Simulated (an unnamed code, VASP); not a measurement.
# How long does r²SCAN take for LuAs2N3?

The system is a crystal of composition LuAs2N3. A relaxation of cell and atoms at the r²SCAN+rVV10 level (6 atoms, 12×12×4 k mesh) needed 84 min in VASP, with 1 MPI rank on an AMD EPYC (Zen 5).

Starting cell: 6 atoms, space group P-3m1, edges of 3.273, 3.273 and 7.967 Å, angles of 90°, 90° and 120°, 12.32 Å³ per atom. Relaxation of cell and atoms, computed with VASP 6.6.1. Settings: plane waves to 660 eV with PAW (As, Lu, N); a 12×12×4 k mesh; no spin polarisation. r²SCAN+rVV10 took 84 min with 1 MPI rank on an AMD EPYC (Zen 5). Result: relaxed volume 12.49 Å³/atom, gap 0.40 eV.

The time of r²SCAN+rVV10 includes a first relaxation with PBE, which took 19 min.

Starting cell: 6 atoms, space group P-3m1, edges of 3.478, 3.478 and 8.514 Å, angles of 90°, 90° and 120°, 14.87 Å³ per atom. Relaxation of cell and atoms, run with the unnamed code. Settings: plane waves to 420 eV with PAW; a 9×9×4 k mesh; no spin polarisation; PBEsol. Result: relaxed volume 12.32 Å³/atom, gap 0.47 eV.

Each step of the r²SCAN+rVV10 run was launched with `mpirun -np 1 vasp_std > vasp.out`.

Each time is the wall time of a single run on a shared host, where other jobs can slow it. Gaps are read on the k mesh, which can miss the band edges. The results hold for the settings shown, and need not be converged.
